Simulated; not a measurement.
C5H3N3O3Sn: results and run times by method

C5H3N3O3Sn has 15 atoms, and is taken here with a charge of +1 and with spin multiplicity 2. A run at the PBE0-D4/def2-TZVP level (409 basis functions) took 3.6 min, on 4 threads of an Arm Neoverse V1. Every run below took under five minutes.

Neighbour distances include: Sn–N 2.01 Å, Sn–C 2.09 Å, C–O 1.17 Å, C–N 1.21 Å. Single points, run with an electronic-structure code. Settings: def2-TZVP (409 functions); unrestricted; no search from other starts; core potential. Each one ran with 4 threads of an Arm Neoverse V1.

Method   Energy (hartree)  Wall time  Notes
PBE-D4   −795.88174        29 s       started from an earlier run
HF       −792.33198        4.2 min    started from an earlier run
PBE0-D4  −795.84722        3.6 min

No ratio to PBE-D4 is drawn for PBE0-D4, since the runs differ in settings. ⟨S²⟩ of the unrestricted determinant reaches 0.91, against 0.75 for a pure spin state.

The PBE0-D4 run was launched with:
    dft run in.yaml --threads 4 --pin off --events-out ev --progress --plain --max-ram 6963MiB

Each time is the wall time of a single run on a host shared with other jobs, which makes it rough. The times of the program are those of a development build of December 2026. Results belong to these settings; their convergence is not shown here.
